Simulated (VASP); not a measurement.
# GdNi at 2 levels of theory: results, times and hardware

The system is a crystal of composition GdNi. A run at the r²SCAN level (2 atoms, 6×6×6 k mesh) needed 2.0 min in VASP, with 1 MPI rank on an Intel Xeon. Every run below took under five minutes.

Cell: 2 atoms, space group Pm-3m, edges of 3.419 Å, angles of 90°, 19.98 Å³ per atom. Single points, run with VASP 6.6.1. Settings: a 6×6×6 k mesh; no spin polarisation. Each one ran with 1 MPI rank on an Intel Xeon.
- PBE (plane waves to 600 eV with PAW (Gd, Ni)): 30 s; no gap, pressure −2.9 GPa
- r²SCAN (plane waves to 800 eV with PAW (Gd, Ni); also fields on a grid): 2.0 min; no gap, pressure −3.4 GPa

No cost ratio is given, since the runs differ in settings. The time of r²SCAN includes a first step with PBE, which took 32 s.

Each step of the r²SCAN run was launched with `mpirun -np 1 vasp_std > vasp.out`.

Each time is the wall time of a single run on a host shared with other jobs, which makes it rough. The results hold for the settings shown, and need not be converged.
